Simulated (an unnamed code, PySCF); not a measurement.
# What r²SCAN and CCSD(T) cost for C5H8N2S

C5H8N2S (SMILES CCCc1ncsn1) has 16 atoms, and is taken here as neutral and with spin multiplicity 1. A run at the CCSD(T)/def2-SVP level (156 basis functions) finished in 58 s in the unnamed code, on 4 threads of an Arm Neoverse V1.

Neighbour distances include: N–S 1.66 Å, C–S 1.72 Å, C–N 1.30 to 1.37 Å, C–C 1.49 to 1.53 Å. Single points, run with the unnamed code. Hardware for each run: 4 threads of an Arm Neoverse V1.

| Method | Basis | Energy (hartree) | Correlation energy (hartree) | Wall time | Notes |
| --- | --- | --- | --- | --- | --- |
| MP2 | def2-TZVPP (371 functions) | −701.94784 | −1.40432 | 14 s | 12 frozen orbitals |
| CCSD(T) | def2-SVP (156 functions) | −701.30441 | −1.24802 | 58 s | 12 frozen orbitals |

No cost ratio is given, since the runs differ in settings.

Another geometry was used too. Neighbour distances include: N–S 1.63 Å, C–S 1.73 Å, C–N 1.29 to 1.36 Å, C–C 1.49 to 1.53 Å. NMR calculation with field gradients and fields on a grid, computed with PySCF 2.14.0 (with in-house routines). Settings: pcSseg-1 (183 functions); density fitting; PBE0. Result: mean C shielding 97.5 ppm, mean H shielding 28.84 ppm, HOMO–LUMO gap 6.55 eV.

Neighbour distances include: N–S 1.63 Å, C–S 1.73 Å, C–N 1.29 to 1.36 Å, C–C 1.49 to 1.53 Å. Single point, computed with the unnamed code. Settings: def2-SVP (156 functions); no search from other starts. r²SCAN-D4 took 2.7 s on 4 threads of an Arm Neoverse V1. Result: energy −702.48859 hartree.

The CCSD(T)/def2-SVP run was launched with `dft run input.yaml --threads 4 --pin off --max-ram 7830MiB --events-out events.jsonl --progress --plain --runs-dir runs`.

Each time is the wall time of a single run on a shared host, where other jobs can slow it. The unnamed code was a development build of December 2026, and later builds may differ in speed. Unless noted, its times include a search for a lower state from other starts. Results belong to these settings; their convergence is not shown here.
